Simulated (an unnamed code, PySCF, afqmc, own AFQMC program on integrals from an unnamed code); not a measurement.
# How long does AFQMC/CISD take for BClF?

BClF (SMILES F[B]Cl) has 3 atoms, and is taken here as neutral and with spin multiplicity 2. A run at the AFQMC/CISD/def2-TZVP level (99 basis functions) took 4.3 min in afqmc, on one NVIDIA H100 GPU and 2 threads of an AMD EPYC 7R13 (Zen 3), building on an earlier run.

Neighbour distances: B–Cl 1.74 Å, B–F 1.30 Å. Single points, computed with the unnamed code. Settings: unrestricted. Hardware for each run: 4 threads of an Arm Neoverse V2.

| Method | Basis | Energy (hartree) | Correlation energy (hartree) | Dipole (D) | Notes |
| --- | --- | --- | --- | --- | --- |
| LDA | def2-TZVPP (104 functions) | −582.57742 | – | – |  |
| BLYP-D4 | def2-TZVPP (104 functions) | −584.96517 | – | – |  |
| B97M-V | def2-TZVPP (104 functions) | −584.83154 | – | – |  |
| r²SCAN-D4 | def2-TZVPP (104 functions) | −584.89486 | – | 0.13 | also forces |
| HSE06-D4 | def2-TZVPP (104 functions) | −584.68515 | – | – |  |
| PBE0-D4 | def2-TZVPP (104 functions) | −584.69844 | – | – |  |
| r²SCAN0-D4 | def2-TZVPP (104 functions) | −584.87652 | – | – |  |
| B2PLYP | def2-TZVPP (104 functions) | −584.77281 | – | – | 7 frozen orbitals |
| RPA@PBE | def2-TZVPP (104 functions) | −584.49780 | −0.80729 | – | 7 frozen orbitals |
| CCSD(T) | def2-TZVPP (104 functions) | −584.27135 | −0.54485 | – | 7 frozen orbitals |
| CCSD(T) | def2-QZVPP (184 functions) | −584.33797 | −0.59309 | – | 7 frozen orbitals |

No ratio to LDA/def2-TZVPP is drawn for the higher levels, because of different settings or searches for a lower state.

Neighbour distances: B–Cl 1.74 Å, B–F 1.30 Å. Single point, run with afqmc (an in-house AFQMC program). Settings: def2-TZVP (99 functions); unrestricted; 17 correlated electrons; integrals made beforehand. AFQMC/CISD (phaseless, with the CISD trial state; statistical error 0.24 millihartree; time includes a release of the constraint) took 4.3 min on one NVIDIA H100 GPU and 2 threads of an AMD EPYC 7R13 (Zen 3). Result: energy −584.26969 hartree.

Neighbour distances: B–Cl 1.74 Å, B–F 1.30 Å. Single points, computed with PySCF 2.14.0 (with in-house routines). Settings: unrestricted. Each run used 1 thread of an Arm Neoverse V1.

| Method | Basis | Energy (hartree) | Correlation energy (hartree) | Dipole (D) | Notes |
| --- | --- | --- | --- | --- | --- |
| HF | ma-def2-TZVP (111 functions) | −583.72690 | – | 0.38 | density fitting |
| PBE0-D3(BJ) | def2-TZVP (99 functions) | −584.69832 | – | 0.15 | density fitting |
| MP2 | ma-def2-TZVP (111 functions) | −584.22978 | −0.50282 | – | 7 frozen orbitals |
| CCSD(T) | ma-def2-TZVP (111 functions) | −584.26976 | −0.54280 | – | 7 frozen orbitals |

MP2/ma-def2-TZVP gives 93 % of the correlation energy of CCSD(T)/ma-def2-TZVP.

Neighbour distances at the start: B–Cl 1.87 Å, B–F 1.48 Å. Geometry optimisation, computed with the unnamed code. Settings: def2-SVP (46 functions); unrestricted; PBE0 on one NVIDIA H100 GPU and 1 thread of an AMD EPYC 7R13 (Zen 3). Result: energy −584.38928 hartree, dipole 0.10 D.

The AFQMC/CISD/def2-TZVP run was launched with `afqmc ham --method phaseless --trial cisd --walkers 2000 --populations 20 --least-time 60 --time-step 0.005 --steps-per-block 50 --equilibration-blocks 28 --max-blocks 4000 --target-error 0.00024 --factor-cut 1e-05 --start spin_pure --seed 7884 --release-times 0.24,0.51,0.99,1.5 --release-step 0.03 --release-every 4 --taylor-order 6`.

Times are wall-clock times, each measured once on a shared host, where other jobs can slow it. Other jobs may have used the GPU too. The unnamed code was a development build of December 2026. The results hold for the settings shown, and need not be converged.
